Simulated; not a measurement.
# How long does PBE0 take for CH3LiS?

CH3LiS has 6 atoms, and is taken here as neutral and with spin multiplicity 1. A geometry optimisation at the PBE0-D4/def2-TZVP level (100 basis functions) finished in 15 s, on 2 threads of an Arm Neoverse V1. Every run below took under a minute.

Neighbour distances at the start include: C–S 1.67 Å, Li–S 2.90 Å, Li–C 1.89 Å, S–H 1.45 Å. Geometry optimisation, run with an electronic-structure code. Settings: def2-TZVP (100 functions). PBE0-D4 took 15 s on 2 threads of an Arm Neoverse V1. Result: energy −445.32611 hartree, dipole 4.25 D.

Neighbour distances at the start include: C–S 1.86 Å, Li–S 1.92 Å, Li–C 2.32 Å, S–H 1.36 Å. Geometry optimisation, computed with an electronic-structure code. Settings: def2-SVP (56 functions). PBE-D4 took 16 s on 2 threads of an Arm Neoverse V1. Result: energy −445.08959 hartree, dipole 4.29 D.

The PBE0-D4/def2-TZVP run was launched with `dft run in.yaml --threads 2 --pin off --events-out ev --progress --plain --max-ram 4352MiB`.

Times are wall-clock times, each measured once on a host shared with other jobs, which makes it rough. The times of the program are those of a development build of December 2026. Unless noted, its times include a search for a lower state from other starts. The results hold for the settings shown, and need not be converged.
